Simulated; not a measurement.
CrH8O4: results and run times by method

CrH8O4 has 13 atoms, and is taken here with a charge of +3 and with spin multiplicity 4, which need not be its ground state. A run at the CCSD(T)/def2-SVP level (127 basis functions) finished in 29 s, on 4 threads of an Intel Xeon 6975P-C (Granite Rapids), building on an earlier run. Every run below took under a minute.

Neighbour distances: Cr–O 2.04 Å, O–H 0.97 Å. Single points, computed with an electronic-structure code. Settings: unrestricted; no search from other starts. Each run used 4 threads of an Intel Xeon 6975P-C (Granite Rapids).

Method     Basis                      Energy (hartree)  Correlation energy (hartree)  Wall time  Notes
PBE-D4     def2-TZVP (217 functions)  −1348.56091       –                             7.5 s      started from an earlier run
r²SCAN-D4  def2-TZVP (217 functions)  −1348.94372       –                             23 s       started from an earlier run
PBE0-D4    def2-TZVP (217 functions)  −1348.57207       –                             13 s
CCSD(T)    def2-SVP (127 functions)   −1346.99464       −1.06975                      29 s       9 frozen orbitals; started from an earlier run

No ratio to PBE-D4/def2-TZVP is drawn for r²SCAN-D4/def2-TZVP, PBE0-D4/def2-TZVP or CCSD(T)/def2-SVP, because of different settings or a start from an earlier run.

The CCSD(T)/def2-SVP run was launched with:
    dft run in.yaml --threads 4 --pin off --events-out ev --progress --plain --max-ram 8704MiB

Times are wall-clock times, each measured once on a host shared with other jobs, which makes it rough. The program was a development build of December 2026, and later builds may differ in speed. Results belong to these settings; their convergence is not shown here.
